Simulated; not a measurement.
# The cost of calculations on YbO

The system is a periodic cell of composition YbO. A run at the r²SCAN level (32 atoms, 3×3×3 k mesh) needed 9.3 s, on 8 threads of an Intel Xeon 6975P-C (Granite Rapids). Every run below took under a minute.

Starting cell: 32 atoms, space group P1, edges of 8.568 Å, angles of 109.5°, 15.13 Å³ per atom. Relaxation of the atoms, computed with an electronic-structure code. Settings: plane waves to 420 eV with PAW; a 2×2×2 k mesh; no spin polarisation. PBE+U (U = 6 eV on Yb, 7 eV on O) took 58 s on 8 threads of an Intel Xeon 6975P-C (Granite Rapids). Result: gap 1.35 eV.

Another cell: 32 atoms, space group Fm-3m, edges of 8.264 Å, angles of 109.5°, 13.57 Å³ per atom. Single point with forces and stress, computed with an electronic-structure code. Settings: plane waves to 500 eV with PAW; a 3×3×3 k mesh; no spin polarisation. r²SCAN took 9.3 s on 8 threads of an Intel Xeon 6975P-C (Granite Rapids). Result: gap 0.07 eV, pressure 0.0 GPa.

The r²SCAN run was launched with `dft run input.yaml --threads 8 --pin off --max-ram 16384MiB --backend cpu --events-out ev --progress --plain --runs-dir out`.

Each time is the wall time of a single run on a shared host, where other jobs can slow it. The times of the program are those of a development build of December 2026. Gaps are read on the k mesh, which can miss the band edges. The results hold for the settings shown, and need not be converged.
